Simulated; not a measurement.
How long does r²SCAN take for C3H7NOSi2?

C3H7NOSi2 (SMILES C#C[SiH](N=C)O[SiH3]) has 14 atoms, and is taken here as neutral and with spin multiplicity 1. A run at the r²SCAN-D4/def2-SVP level (141 basis functions) took 1.9 s, on 4 threads of an Arm Neoverse V1. Every run below took under ten seconds.

Neighbour distances include: Si–O 1.62 Å, Si–N 1.73 Å, Si–C 1.85 Å, C–N 1.24 Å. Single points, computed with an electronic-structure code. Each run used 4 threads of an Arm Neoverse V1.

Method     Basis                     Energy (hartree)  Wall time  Notes
r²SCAN-D4  def2-SVP (141 functions)  −826.92639        1.9 s      no search from other starts
HF         STO-3G (50 functions)     −815.02030        0.18 s

No ratio is drawn from the two times, since the runs differ in settings.

The r²SCAN-D4/def2-SVP run was launched with:
    dft run input.yaml --threads 4 --pin off --max-ram 7830MiB --events-out events.jsonl --progress --plain --runs-dir runs

Times are wall-clock times, each measured once on a host shared with other jobs, which makes it rough. The times of the program are those of a development build of December 2026. Unless noted, its times include a search for a lower state from other starts. Results belong to these settings; their convergence is not shown here.
